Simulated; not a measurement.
# Timings for CH6SnZn: HF and r²SCAN

CH6SnZn (SMILES [CH3][SnH+][ZnH2-]) has 9 atoms, and is taken here as neutral and with spin multiplicity 1. A run at the r²SCAN-D4/def2-SVP level (101 basis functions) finished in 3.0 s, on 2 threads of an Intel Xeon Platinum 8259CL (Cascade Lake). Every run below took under a minute.

Neighbour distances include: Zn–Sn 3.11 Å, Sn–C 2.26 Å, Sn–H 1.88 Å, Zn–H 1.48 to 1.54 Å. Single points, computed with an electronic-structure code. Each run used 2 threads of an Intel Xeon Platinum 8259CL (Cascade Lake).

| Method | Basis | Energy (hartree) | HOMO–LUMO gap (eV) | Wall time | Notes |
| --- | --- | --- | --- | --- | --- |
| r²SCAN-D4 | def2-SVP (101 functions) | −2035.09864 | 3.00 | 3.0 s | no search from other starts; core potential |
| HF | STO-3G (56 functions) | −7761.24832 | – | 21 s |  |

No ratio is drawn from the two times, since the runs differ in settings.

The r²SCAN-D4/def2-SVP run was launched with `dft run input.yaml --threads 2 --pin off --max-ram 4350MiB --events-out events.jsonl --progress --plain --runs-dir runs`.

Each time is the wall time of a single run on a shared host, where other jobs can slow it. The program was a development build of December 2026, and later builds may differ in speed. Unless noted, its times include a search for a lower state from other starts. The results hold for the settings shown, and need not be converged.
